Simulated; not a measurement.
# What PBEsol and r²SCAN cost for Be30Sc2S32

The system is a supercell of composition Be30Sc2S32. A run at the r²SCAN level (64 atoms, 1×1×1 shifted k mesh) took 15 s, on one NVIDIA GB200 GPU and 8 threads of an Arm Neoverse V2.

Cell: 64 atoms, edges of 9.676 Å, angles of 90°, 14.15 Å³ per atom. Single point with forces, populations and analysis of states, run with an electronic-structure code. Settings: plane waves to 500 eV with PAW; a 1×1×1 shifted k mesh; spin-polarised; symmetry off. r²SCAN took 15 s on one NVIDIA GB200 GPU and 8 threads of an Arm Neoverse V2. Result: gap 0.27 eV, largest force 0.183 eV/Å, net moment 2.00 μB.

Starting cell: 64 atoms, edges of 9.676 Å, angles of 90°, 14.15 Å³ per atom. Its atoms' positions may differ from those above. Relaxation of the atoms, computed with an electronic-structure code. Further output: populations. Settings: plane waves to 420 eV with PAW; a 1×1×1 shifted k mesh; no spin polarisation; symmetry off. PBEsol took 50 s on 7 threads of an Arm Neoverse V2. Result: gap 0.07 eV.

The r²SCAN run was launched with `dft run in.yaml --threads 8 --pin off --max-ram 118750MiB --runs-dir r --events-out ev --progress --plain --backend cuda --devices 0, --max-vram 170GiB`.

Each time is the wall time of a single run on a host shared with other jobs, which makes it rough. Other jobs may have used the GPU too. The program was a development build of December 2026, and later builds may differ in speed. With spin, its times can include a search for a lower state. Gaps lie between the cell's highest filled and lowest empty level on the k mesh. The results hold for the settings shown, and need not be converged.
